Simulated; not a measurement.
# Timings for C12H14CoN2O4S2: PBE, B3LYP and more

C12H14CoN2O4S2 has 35 atoms, and is taken here as neutral and with spin multiplicity 2. A run at the B3LYP-D4/def2-TZVP level (761 basis functions) took 14 s, on one NVIDIA H100 GPU and 2 threads of an AMD EPYC 7R13 (Zen 3), building on an earlier run.

Neighbour distances include: Co–O 1.91 Å, Co–N 1.88 Å, C–S 1.63 Å, C–O 1.27 Å. Single points, computed with an electronic-structure code. Settings: def2-TZVP (761 functions); unrestricted; no search from other starts; density fitting; started from an earlier run. Each one ran with one NVIDIA H100 GPU and 2 threads of an AMD EPYC 7R13 (Zen 3).

| Method | Energy (hartree) | Wall time |
| --- | --- | --- |
| PBE-D4 | −3054.20568 | 13 s |
| r²SCAN-D4 | −3055.23487 | 48 s |
| B3LYP-D4 | −3055.85847 | 14 s |
| HSE06-D4 | −3054.14763 | 21 s |
| ωB97X-V | −3055.12575 | 41 s |

No ratio to PBE-D4 is drawn for the higher levels, because of a start from an earlier run.

The B3LYP-D4 run was launched with `dft run in.yaml --threads 2 --pin off --events-out ev --progress --plain --max-ram 22528MiB --backend cuda --devices 0, --max-vram 18GiB`.

Times are wall-clock times, each measured once on a shared host, where other jobs can slow it. Other jobs may have used the GPU too. The times of the program are those of a development build of December 2026. Results belong to these settings; their convergence is not shown here.
